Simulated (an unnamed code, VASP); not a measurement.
# SbSeBr: results and run times by method

The system is a crystal of composition SbSeBr. A relaxation of cell and atoms at the r²SCAN+rVV10 level (6 atoms, 6×6×4 k mesh) took 37 min in VASP, with 1 MPI rank on an AMD EPYC (Zen 4).

Starting cell: 6 atoms, space group P6_3/mmc, edges of 4.876, 4.876 and 7.017 Å, angles of 90°, 90° and 120°, 24.08 Å³ per atom. Relaxation of cell and atoms, run with VASP 6.6.1. Settings: plane waves to 550 eV with PAW (Br, Sb, Se); a 6×6×4 k mesh; no spin polarisation. r²SCAN+rVV10 took 37 min with 1 MPI rank on an AMD EPYC (Zen 4). Result: relaxed volume 24.86 Å³/atom, no gap.

The time of r²SCAN+rVV10 includes a first relaxation with PBE, which took 3.6 min.

Starting cell: 6 atoms, space group P6_3/mmc, edges of 4.508, 4.508 and 10.443 Å, angles of 90°, 90° and 120°, 30.64 Å³ per atom. Relaxation of cell and atoms, computed with the unnamed code. Settings: plane waves to 420 eV with PAW; a 6×6×2 k mesh; no spin polarisation; PBEsol. Result: relaxed volume 24.08 Å³/atom, no gap.

Each step of the r²SCAN+rVV10 run was launched with `mpirun -np 1 vasp_std > vasp.out`.

Each time is the wall time of a single run on a shared host, where other jobs can slow it. Results belong to these settings; their convergence is not shown here.
